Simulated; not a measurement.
# Timings for K3: PBE, CCSD(T) and more

K3 has 3 atoms, and is taken here with a charge of +1 and with spin multiplicity 5, which need not be its ground state. A run at the CCSD(T)/def2-TZVPP level (99 basis functions) took 3.1 s, on 4 threads of an Intel Xeon 6975P-C (Granite Rapids), building on an earlier run. Every run below took under ten seconds.

Neighbour distances: K–K 4.81 Å. Single points, computed with an electronic-structure code. Settings: unrestricted; no search from other starts. Hardware for each run: 4 threads of an Intel Xeon 6975P-C (Granite Rapids).

| Method | Basis | Energy (hartree) | Correlation energy (hartree) | Wall time | Notes |
| --- | --- | --- | --- | --- | --- |
| BLYP | def2-TZVP (99 functions) | −1798.93913 | – | 3.8 s | started from an earlier run |
| PBE | def2-TZVP (99 functions) | −1798.29358 | – | 2.9 s | started from an earlier run |
| r²SCAN | def2-TZVP (99 functions) | −1798.81391 | – | 6.5 s | started from an earlier run |
| HF | STO-3G (39 functions) | −1778.45537 | – | 0.20 s |  |
| B3LYP | def2-TZVP (99 functions) | −1798.95406 | – | 4.3 s | started from an earlier run |
| CAM-B3LYP | def2-TZVP (99 functions) | −1798.93959 | – | 7.0 s | started from an earlier run |
| LC-ωPBE | def2-TZVP (99 functions) | −1798.43332 | – | 3.6 s | started from an earlier run |
| MP2 | def2-TZVP (99 functions) | −1797.08461 | −0.44519 | 0.90 s | 15 frozen orbitals; started from an earlier run |
| CCSD(T) | def2-TZVPP (99 functions) | −1797.13570 | −0.49628 | 3.1 s | 15 frozen orbitals; started from an earlier run |

No ratio to PBE/def2-TZVP is drawn for the higher levels, because of different settings or a start from an earlier run.

The CCSD(T)/def2-TZVPP run was launched with `dft run in.yaml --threads 4 --pin off --events-out ev --progress --plain --max-ram 3916MiB`.

Each time is the wall time of a single run on a shared host, where other jobs can slow it. The times of the program are those of a development build of December 2026. Results belong to these settings; their convergence is not shown here.
